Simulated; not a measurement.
As2H: results and run times by method

As2H has 3 atoms, and is taken here as neutral and with spin multiplicity 6, which need not be its ground state. A run at the CCSDTQ/cc-pVDZ level (59 basis functions) took 37 s, on one NVIDIA H100 GPU and 2 threads of an AMD EPYC 7R13 (Zen 3). Every run below took under a minute.

Neighbour distances: As–As 2.49 Å, As–H 1.53 Å. Single points, computed with an electronic-structure code. Settings: unrestricted.

Method    Basis                    Energy (hartree)  Correlation energy (hartree)  Wall time  Hardware                                            Notes
PBE       cc-pVTZ (100 functions)  −4471.55049       –                             3.2 s      1 thread, AMD EPYC 7R13 (Zen 3)
B97M-V    cc-pVTZ (100 functions)  −4471.38989       –                             9.5 s      1 thread, AMD EPYC 7R13 (Zen 3)
r²SCAN    cc-pVTZ (100 functions)  −4472.20659       –                             5.0 s      1 thread, AMD EPYC 7R13 (Zen 3)
HF        cc-pVTZ (100 functions)  −4468.93290       –                             2.4 s      1 thread, AMD EPYC 7R13 (Zen 3)
B3LYP     cc-pVTZ (100 functions)  −4472.30492       –                             3.9 s      1 thread, AMD EPYC 7R13 (Zen 3)
PBE0      cc-pVTZ (100 functions)  −4471.68502       –                             3.9 s      1 thread, AMD EPYC 7R13 (Zen 3)
ωB97M-V   cc-pVTZ (100 functions)  −4471.97465       –                             14 s       1 thread, AMD EPYC 7R13 (Zen 3)
B2PLYP    cc-pVTZ (100 functions)  −4471.39807       –                             5.5 s      1 thread, AMD EPYC 7R13 (Zen 3)                     28 frozen orbitals
RPA@PBE   cc-pVTZ (100 functions)  −4469.26977       −0.37057                      4.5 s      1 thread, AMD EPYC 7R13 (Zen 3)                     28 frozen orbitals
CCSD(T)   cc-pVTZ (100 functions)  −4469.15801       −0.22510                      10 s       1 thread, AMD EPYC 7R13 (Zen 3)                     28 frozen orbitals
CCSDT(Q)  cc-pVTZ (100 functions)  −4469.15968       −0.22677                      6.0 s      1 × NVIDIA H100 + 2 threads, AMD EPYC 7R13 (Zen 3)  28 frozen orbitals
CCSDTQ    cc-pVDZ (59 functions)   −4468.96511       −0.17763                      37 s       1 × NVIDIA H100 + 2 threads, AMD EPYC 7R13 (Zen 3)  28 frozen orbitals

No ratio to PBE/cc-pVTZ is drawn for the higher levels, because of different hardware or settings or searches for a lower state. CCSDT(Q)/cc-pVTZ lies 1.67 millihartree below CCSD(T)/cc-pVTZ.

The CCSDTQ/cc-pVDZ run was launched with:
    dft run in.yaml --threads 2 --pin off --events-out ev --progress --plain --max-ram 16896MiB --backend cuda --devices 0, --max-vram 18GiB

Times are wall-clock times, each measured once on a shared host, where other jobs can slow it. Other jobs may have used the GPU too. The program was a development build of December 2026, and later builds may differ in speed. Unless noted, its times include a search for a lower state from other starts. Results belong to these settings; their convergence is not shown here.
